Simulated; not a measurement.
What PBE and HSE06 cost for Al16O24F

The system is a supercell of composition Al16O24F with a charge of +1 per cell. A run at the HSE06 level (41 atoms, 1×1×1 shifted k mesh) needed 22 s, on one NVIDIA H100 GPU and 2 threads of an AMD EPYC 7R13 (Zen 3), building on an earlier run. Every run below took under a minute.

Cell: 41 atoms, edges of 5.181, 10.361 and 10.361 Å, angles of 55.3°, 8.54 Å³ per atom. Single points with forces, run with an electronic-structure code. Settings: a 1×1×1 shifted k mesh; no spin polarisation. Each run used one NVIDIA H100 GPU and 2 threads of an AMD EPYC 7R13 (Zen 3).

Method  Basis                         Gap (eV)  Largest force (eV/Å)  Wall time  Notes
PBE     PAW (an earlier set), 550 eV  5.07      0.031                 13 s
r²SCAN  PAW (an earlier set), 500 eV  5.78      0.328                 11 s
HSE06   PAW (an earlier set), 420 eV  7.52      1.155                 22 s       started from an earlier run; also populations and analysis of states

No ratio to PBE is drawn for r²SCAN or HSE06, since the runs differ in settings.

Each time is the wall time of a single run on a shared host, where other jobs can slow it. Other jobs may have used the GPU too. The times of the program are those of a development build of December 2026. Gaps lie between the cell's highest filled and lowest empty level on the k mesh. The 1×1×1 mesh is coarse, and a denser one would cost more. The results hold for the settings shown, and need not be converged.
